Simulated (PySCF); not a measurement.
# The cost of calculations on C4H13BSi2

C4H13BSi2 (SMILES C=CCB[SiH2]C[SiH3]) has 20 atoms, and is taken here as neutral and with spin multiplicity 1. A run at the PBE0/def2-SVP level (171 basis functions) took 11 s in PySCF, on 1 thread of an Arm Neoverse V2. Every run below took under a minute.

Neighbour distances include: Si–C 1.89 to 1.92 Å, B–Si 1.96 Å, C–C 1.32 to 1.49 Å, B–C 1.58 Å. NMR calculation, computed with PySCF 2.14.0 (with in-house routines). Settings: pcSseg-1 (198 functions); density fitting; continuum solvent, acetonitrile. WP04 took 27 s on 1 thread of an Arm Neoverse V2. Result: mean C shielding 101.5 ppm, mean H shielding 28.44 ppm, HOMO–LUMO gap 4.61 eV.

The geometry is the same as above. Single point, computed with PySCF 2.14.0 (with in-house routines). Settings: def2-SVP (171 functions); density fitting; continuum solvent, acetonitrile. PBE0 took 11 s on 1 thread of an Arm Neoverse V2. Result: energy −763.23359 hartree, HOMO–LUMO gap 5.25 eV, dipole 0.46 D.

Each time is the wall time of a single run on a shared host, where other jobs can slow it. Results belong to these settings; their convergence is not shown here.
